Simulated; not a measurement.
# Ti3O5 at 9 levels of theory: results, times and hardware

Ti3O5 has 8 atoms, and is taken here as neutral and with spin multiplicity 1. A run at the CCSD(T)/def2-SVP level (163 basis functions) finished in 3.8 min, on 4 threads of an Arm Neoverse V1, building on an earlier run. Every run below took under five minutes.

Neighbour distances: Ti–Ti 2.42 to 2.73 Å, Ti–O 1.62 to 2.15 Å. Single points, run with an electronic-structure code. Settings: no search from other starts. Hardware for each run: 4 threads of an Arm Neoverse V1.

| Method | Basis | Energy (hartree) | Correlation energy (hartree) | HOMO–LUMO gap (eV) | Dipole (D) | Wall time | Notes |
| --- | --- | --- | --- | --- | --- | --- | --- |
| PBE-D4 | def2-TZVP (290 functions) | −2924.13047 | – | 1.17 | 5.65 | 9.5 s | started from an earlier run; also forces |
| r²SCAN-D4 | def2-TZVP (290 functions) | −2924.87767 | – | 1.42 | – | 17 s | started from an earlier run |
| HF | 6-31G (126 functions) | −2919.49129 | – | 7.70 | – | 2.8 s |  |
| PBE0-D4 | def2-TZVP (290 functions) | −2924.08657 | – | 2.90 | – | 16 s | started from an earlier run |
| r²SCANh-D4 | def2-TZVP (290 functions) | −2924.78805 | – | 2.10 | – | 24 s | started from an earlier run |
| ωB97M-V | STO-3G (79 functions) | −2893.89313 | – | – | – | 39 s | unrestricted |
| PBE-QIDH | def2-TZVP (290 functions) | −2923.65391 | – | – | – | 26 s | 20 frozen orbitals; started from an earlier run |
| MP2 | def2-TZVP (290 functions) | −2922.42203 | −2.46059 | – | – | 43 s | 20 frozen orbitals; started from an earlier run |
| CCSD(T) | def2-SVP (163 functions) | −2921.14575 | −1.99633 | – | – | 3.8 min | 20 frozen orbitals; started from an earlier run |

No ratio to PBE-D4/def2-TZVP is drawn for the higher levels, since the runs differ in settings. ⟨S²⟩ of the unrestricted determinant reaches 0.89, against 0.00 for a pure spin state.

The CCSD(T)/def2-SVP run was launched with `dft run in.yaml --threads 4 --pin off --events-out ev --progress --plain --max-ram 6963MiB`.

Each time is the wall time of a single run on a host shared with other jobs, which makes it rough. The times of the program are those of a development build of December 2026. The results hold for the settings shown, and need not be converged.
